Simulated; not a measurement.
# YSi at 12 levels of theory: results, times and hardware

YSi has 2 atoms, and is taken here as neutral and with spin multiplicity 6, which need not be its ground state. A run at the CCSDT(Q)/def2-SVP level (49 basis functions) needed 13 s, on 1 thread of an AMD EPYC 9R45 (Zen 5).

Neighbour distances: Y–Si 2.66 Å. Single points, computed with an electronic-structure code. Settings: def2-SVP (49 functions); core potential. Each run used 1 thread of an AMD EPYC 9R45 (Zen 5).

| Method | Energy (hartree) | Correlation energy (hartree) | Dipole (D) | Wall time | Notes |
| --- | --- | --- | --- | --- | --- |
| LDA | −326.26720 | – | – | 1.7 s | unrestricted |
| PBE | −327.40067 | – | – | 3.9 s | unrestricted |
| r²SCAN | −327.53803 | – | 3.48 | 8.5 s | unrestricted; also forces |
| HF | −326.61216 | – | – | 0.84 s | unrestricted |
| B3LYP | −327.56753 | – | – | 3.9 s | unrestricted |
| CAM-B3LYP | −327.49506 | – | – | 1.9 s | unrestricted |
| ωB97M-V | −327.43420 | – | 3.50 | 11 s | unrestricted; also forces |
| B2PLYP | −327.26554 | – | – | 2.3 s | 9 frozen orbitals; unrestricted |
| MP2 | −326.80201 | −0.19187 | – | 0.48 s | no frozen orbitals; restricted open-shell; no search from other starts; also forces |
| RPA@PBE | −326.77694 | −0.18615 | – | 6.5 s | 9 frozen orbitals; unrestricted |
| CCSD(T) | −326.70556 | −0.09340 | – | 6.5 s | 9 frozen orbitals; unrestricted; also forces |
| CCSDT(Q) | −326.70663 | −0.09447 | – | 13 s | 9 frozen orbitals; unrestricted |

No ratio to PBE is drawn for the higher levels, because of different settings or searches for a lower state. CCSDT(Q) lies 1.07 millihartree below CCSD(T).

The CCSDT(Q) run was launched with `dft run in.yaml --threads 1 --pin off --events-out ev --progress --plain --max-ram 2393MiB`.

Times are wall-clock times, each measured once on a shared host, where other jobs can slow it. The program was a development build of December 2026, and later builds may differ in speed. Unless noted, its times include a search for a lower state from other starts. The results hold for the settings shown, and need not be converged.
